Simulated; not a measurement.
# BAs at 15 levels of theory: results, times and hardware

BAs has 2 atoms, and is taken here with a charge of +1 and with spin multiplicity 2. A run at the full CI/cc-pVDZ level (41 basis functions) needed 4.7 min, on 1 thread of an Arm Neoverse V1. Every run below took under five minutes.

No bond of normal length joins B and As, which come within 3.24 Å. The geometry need not be a minimum. Single points, computed with an electronic-structure code. Hardware for each run: 1 thread of an Arm Neoverse V1.

| Method | Basis | Energy (hartree) | Correlation energy (hartree) | Wall time | Notes |
| --- | --- | --- | --- | --- | --- |
| LDA | cc-pVDZ (41 functions) | −2256.54710 | – | 4.8 s | unrestricted |
| PBE | cc-pVDZ (41 functions) | −2259.77302 | – | 11 s | unrestricted |
| r²SCAN | cc-pVDZ (41 functions) | −2260.11903 | – | 27 s | unrestricted; also forces |
| HF | cc-pVDZ (41 functions) | −2258.40102 | – | 3.3 s | unrestricted |
| B3LYP | cc-pVDZ (41 functions) | −2260.19870 | – | 7.5 s | unrestricted |
| r²SCANh | cc-pVDZ (41 functions) | −2260.11398 | – | 23 s | unrestricted |
| ωB97M-V | cc-pVDZ (41 functions) | −2260.02494 | – | 32 s | unrestricted; also forces |
| B2PLYP | cc-pVDZ (41 functions) | −2259.70960 | – | 8.0 s | 15 frozen orbitals; unrestricted |
| MP2 | def2-SVP (46 functions) | −2258.18772 | −0.10799 | 3.2 s | 15 frozen orbitals; restricted open-shell |
| RPA@PBE | cc-pVDZ (41 functions) | −2258.61423 | −0.25092 | 14 s | 15 frozen orbitals; unrestricted |
| SC-NEVPT2(3,3) | cc-pVDZ (41 functions) | −2258.47999 | – | 4.8 s | frozen core; restricted open-shell |
| CCSD(T) | cc-pVDZ (41 functions) | −2258.52028 | −0.15882 | 9.5 s | 15 frozen orbitals; restricted open-shell; also forces |
| CCSDT | def2-SVP (46 functions) | −2258.24192 | −0.16220 | 16 s | 15 frozen orbitals; restricted open-shell |
| CCSDT(Q) | cc-pVDZ (41 functions) | −2258.52235 | −0.16090 | 19 s | 15 frozen orbitals; restricted open-shell |
| full CI | cc-pVDZ (41 functions) | −2258.52244 | – | 4.7 min | 15 frozen orbitals; restricted open-shell |

No ratio to PBE/cc-pVDZ is drawn for the higher levels, because of different settings or searches for a lower state. ⟨S²⟩ of the unrestricted determinant reaches 1.84, against 0.75 for a pure spin state. CCSDT(Q)/cc-pVDZ lies 2.07 millihartree below CCSD(T)/cc-pVDZ. The T1 diagnostic reaches 0.051, so coupled cluster is less dependable here than usual.

The full CI/cc-pVDZ run was launched with `dft run in.yaml --threads 1 --pin off --events-out ev --progress --plain --max-ram 2393MiB`.

Times are wall-clock times, each measured once on a host shared with other jobs, which makes it rough. The program was a development build of December 2026, and later builds may differ in speed. Unless noted, its times include a search for a lower state from other starts. The results hold for the settings shown, and need not be converged.
